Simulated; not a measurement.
# What r²SCAN and CCSD(T) cost for AlBGeH3

AlBGeH3 (SMILES [BH2]1->[AlH][Ge]1) has 6 atoms, and is taken here as neutral and with spin multiplicity 2. A run at the CCSD(T)/def2-SVP level (79 basis functions) finished in 15 s, on 1 thread of an Arm Neoverse V1. Every run below took under a minute.

Neighbour distances include: Al–Ge 2.43 Å, B–Ge 2.08 Å, Al–B 2.15 Å, Al–H 1.59 Å. Single points, computed with an electronic-structure code. Settings: unrestricted. Each one ran with 1 thread of an Arm Neoverse V1.
- PBE0 (def2-TZVPD, 161 functions; also forces): 17 s; energy −2345.61867 hartree, dipole 1.39 D
- MP2 (def2-TZVPP, 163 functions; 15 frozen orbitals): 16 s; energy −2344.06516 hartree, correlation energy −0.41174 hartree
- CCSD(T) (def2-SVP, 79 functions; 15 frozen orbitals): 15 s; energy −2343.68251 hartree, correlation energy −0.40687 hartree

No ratio to PBE0/def2-TZVPD is drawn for MP2/def2-TZVPP or CCSD(T)/def2-SVP, since the runs differ in settings.

Another geometry was used too. Neighbour distances include: Al–Ge 2.36 Å, B–Ge 2.12 Å, Al–B 2.16 Å, Al–H 1.62 Å. Single point, computed with an electronic-structure code. Settings: def2-SVP (79 functions); unrestricted; no search from other starts. r²SCAN-D4 took 7.2 s on 1 thread of an Arm Neoverse V1. Result: energy −2345.58603 hartree.

The CCSD(T)/def2-SVP run was launched with `dft run input.yaml --threads 1 --pin off --max-ram 2610MiB --events-out events.jsonl --progress --plain --runs-dir runs`.

Each time is the wall time of a single run on a shared host, where other jobs can slow it. The program was a development build of December 2026, and later builds may differ in speed. Unless noted, its times include a search for a lower state from other starts. Results belong to these settings; their convergence is not shown here.
